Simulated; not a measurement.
# What PBE and r²SCAN cost for AlP3

The system is a crystal of composition AlP3. A run at the r²SCAN level (8 atoms, 8×4×8 k mesh) took 45 s, on 1 thread of an Arm Neoverse V2. Every run below took under five minutes.

Starting cell: 8 atoms, space group Pmmn, edges of 4.547, 7.465 and 4.200 Å, angles of 90°, 17.82 Å³ per atom. Relaxation of cell and atoms, run with an electronic-structure code. Settings: plane waves to 420 eV with PAW; an 8×4×8 k mesh; no spin polarisation. PBE took 1.9 min on 1 thread of an Arm Neoverse V2. Result: relaxed volume 17.46 Å³/atom, no gap.

Another cell: 8 atoms, space group Pmmn, edges of 4.714, 7.249 and 4.087 Å, angles of 90°, 17.46 Å³ per atom. Single point with forces and stress, run with an electronic-structure code. Settings: plane waves to 500 eV with PAW; an 8×4×8 k mesh; no spin polarisation. r²SCAN took 45 s on 1 thread of an Arm Neoverse V2. Result: no gap, pressure −1.1 GPa, largest force 0.186 eV/Å.

The r²SCAN run was launched with `dft run input.yaml --threads 1 --pin off --max-ram 2560MiB --backend cpu --events-out ev --progress --plain --runs-dir out`.

Times are wall-clock times, each measured once on a shared host, where other jobs can slow it. The times of the program are those of a development build of December 2026. Results belong to these settings; their convergence is not shown here.
